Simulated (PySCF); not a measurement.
# C6H5P3S: results and run times by method

C6H5P3S (SMILES C#Cc1pcpc(SC)p1) has 15 atoms, and is taken here as neutral and with spin multiplicity 1. An NMR calculation at the B3LYP/pcSseg-1 level (223 basis functions) finished in 47 s in PySCF, on 1 thread of an Arm Neoverse V2.

Neighbour distances: C–S 1.76 to 1.80 Å, C–P 1.72 to 1.76 Å, C–C 1.22 to 1.42 Å, C–H 1.07 to 1.10 Å. NMR calculations, computed with PySCF 2.14.0 (with in-house routines). Settings: pcSseg-1 (223 functions); density fitting. Each run used 1 thread of an Arm Neoverse V2.

| Method | Mean C shielding (ppm) | Mean H shielding (ppm) | HOMO–LUMO gap (eV) | Wall time | Notes |
| --- | --- | --- | --- | --- | --- |
| B3LYP | 41.8 | 26.76 | 3.37 | 47 s |  |
| PBE0 | 48.6 | 26.26 | 3.61 | 47 s | continuum solvent, water |

No ratio is drawn from the two times, since the runs differ in settings.

Each time is the wall time of a single run on a host shared with other jobs, which makes it rough. The results hold for the settings shown, and need not be converged.
